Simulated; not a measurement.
# GeSiH3ClF2: results and run times by method

GeSiH3ClF2 (SMILES F[Si](F)(Cl)[GeH3]) has 8 atoms, and is taken here as neutral and with spin multiplicity 1. A run at the CCSD(T)/def2-TZVPP level (236 basis functions) finished in 3.9 min, on 4 threads of an Arm Neoverse V1. Every run below took under five minutes.

Neighbour distances: Ge–Si 2.37 Å, Si–Cl 2.03 Å, Si–F 1.58 Å, Ge–H 1.53 Å. Single points, run with an electronic-structure code. Each one ran with 4 threads of an Arm Neoverse V1.

| Method | Basis | Energy (hartree) | Correlation energy (hartree) | HOMO–LUMO gap (eV) | Dipole (D) | Wall time | Notes |
| --- | --- | --- | --- | --- | --- | --- | --- |
| BLYP-D4 | def2-TZVPP (236 functions) | −3028.53807 | – | 6.69 | – | 2.2 s |  |
| revPBE-D4 | def2-TZVPP (236 functions) | −3028.12938 | – | 6.71 | – | 2.2 s |  |
| B97M-V | def2-TZVPP (236 functions) | −3027.84483 | – | 7.23 | – | 10 s |  |
| r²SCAN-D4 | def2-TZVPP (236 functions) | −3028.35211 | – | 7.24 | 1.74 | 6.5 s | also forces |
| HSE06-D4 | def2-TZVPP (236 functions) | −3027.75112 | – | 7.96 | – | 4.4 s |  |
| PBE0-D4 | def2-TZVPP (236 functions) | −3027.77336 | – | 8.73 | – | 3.8 s |  |
| r²SCAN0-D4 | def2-TZVPP (236 functions) | −3028.30002 | – | 9.09 | – | 7.5 s |  |
| PBE-QIDH | def2-TZVPP (236 functions) | −3027.25328 | – | – | – | 7.0 s | 21 frozen orbitals |
| MP2 | aug-cc-pVTZ (320 functions) | −3025.80916 | −1.03469 | – | – | 10 s | 21 frozen orbitals |
| RPA@PBE | def2-TZVPP (236 functions) | −3026.31676 | −1.66325 | – | – | 5.5 s | 21 frozen orbitals |
| CCSD(T) | def2-TZVPP (236 functions) | −3025.86678 | −1.12981 | – | – | 3.9 min | 21 frozen orbitals |

On like hardware and at like settings, PBE-QIDH/def2-TZVPP took about 3.2 times as long as BLYP-D4/def2-TZVPP, RPA@PBE/def2-TZVPP about 2.5 times and CCSD(T)/def2-TZVPP about 110 times. No ratio to BLYP-D4/def2-TZVPP is drawn for r²SCAN-D4/def2-TZVPP or MP2/aug-cc-pVTZ, since the runs differ in settings.

The CCSD(T)/def2-TZVPP run was launched with `dft run in.yaml --threads 4 --pin off --events-out ev --progress --plain --max-ram 10444MiB`.

Each time is the wall time of a single run on a host shared with other jobs, which makes it rough. The program was a development build of December 2026, and later builds may differ in speed. Unless noted, its times include a search for a lower state from other starts. Results belong to these settings; their convergence is not shown here.
